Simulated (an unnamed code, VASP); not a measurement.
What HSE06 cost for ScPt

The system is a crystal of composition ScPt. A run at the HSE06 level (2 atoms, 6×6×6 k mesh) needed 13 s in the unnamed code, on 4 threads of an Arm Neoverse V1.

Cell: 2 atoms, space group Pm-3m, edges of 3.261 Å, angles of 90°, 17.34 Å³ per atom. Single points with forces and stress, run with the unnamed code. Settings: no spin polarisation.

Method  Basis                         k mesh    Gap (eV)  Pressure (GPa)  Wall time  Hardware
PBEsol  PAW (an earlier set), 420 eV  4×4×4     none      0.6             0.63 s     2 threads, Intel Xeon at 2.3 GHz
r²SCAN  PAW (an earlier set), 500 eV  12×12×12  none      3.7             3.9 s      2 threads, Arm Neoverse V1
HSE06   PAW (an earlier set), 420 eV  6×6×6     none      3.0             13 s       4 threads, Arm Neoverse V1

No ratio to PBEsol is drawn for r²SCAN or HSE06, since the runs differ in hardware and settings.

Starting cell: 2 atoms, space group Pm-3m, edges of 3.289 Å, angles of 90°, 17.80 Å³ per atom. Relaxations of cell and atoms, run with VASP 6.6.1. Settings: plane waves to 600 eV with PAW (Pt, Sc_sv); a 12×12×12 k mesh; no spin polarisation.

Method  Relaxed volume (Å³/atom)  Gap (eV)
PBE     18.07                     none
r²SCAN  17.81                     none

The cell relaxes to 17.81 Å³ per atom with r²SCAN, against 18.07 with PBE.

The HSE06 run was launched with:
    dft run input.yaml --threads 4 --pin off --max-ram 10240MiB --backend cpu --events-out ev --progress --plain --runs-dir out

Times are wall-clock times, each measured once on a host shared with other jobs, which makes it rough. The times of the unnamed code are those of a development build of December 2026. The 4×4×4 mesh is coarse, and a denser one would cost more. The results hold for the settings shown, and need not be converged.
